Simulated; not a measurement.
# The cost of calculations on Al4H5

Al4H5 has 9 atoms, and is taken here with a charge of +1 and with spin multiplicity 1. A run at the CCSD(T)/def2-TZVPP level (238 basis functions) took 33 s, on 4 threads of an Arm Neoverse V1, building on an earlier run. Every run below took under a minute.

Neighbour distances: Al–Al 2.57 to 2.96 Å, Al–H 1.57 to 1.83 Å. Single points, computed with an electronic-structure code. Settings: no search from other starts; started from an earlier run. Each run used 4 threads of an Arm Neoverse V1.

| Method | Basis | Energy (hartree) | Correlation energy (hartree) | HOMO–LUMO gap (eV) | Wall time | Notes |
| --- | --- | --- | --- | --- | --- | --- |
| BLYP-D4 | def2-TZVP (178 functions) | −972.49176 | – | 2.35 | 2.1 s |  |
| PBE-D4 | def2-TZVP (178 functions) | −971.92570 | – | 2.30 | 2.1 s | also forces |
| r²SCAN-D4 | def2-TZVP (178 functions) | −972.34899 | – | 2.59 | 3.7 s |  |
| B3LYP-D4 | def2-TZVP (178 functions) | −972.57080 | – | 3.58 | 2.5 s |  |
| PBE0-D4 | def2-TZVP (178 functions) | −972.01444 | – | 3.84 | 2.1 s |  |
| r²SCANh-D4 | def2-TZVP (178 functions) | −972.34131 | – | 3.15 | 4.0 s |  |
| MP2 | def2-TZVP (178 functions) | −970.61408 | −0.28411 | – | 1.5 s | 20 frozen orbitals |
| CCSD(T) | def2-TZVPP (238 functions) | −970.70778 | −0.37664 | – | 33 s | 20 frozen orbitals |

No ratio to PBE-D4/def2-TZVP is drawn for the higher levels, since the runs differ in settings.

The CCSD(T)/def2-TZVPP run was launched with `dft run in.yaml --threads 4 --pin off --events-out ev --progress --plain --max-ram 4787MiB`.

Each time is the wall time of a single run on a shared host, where other jobs can slow it. The times of the program are those of a development build of December 2026. The results hold for the settings shown, and need not be converged.
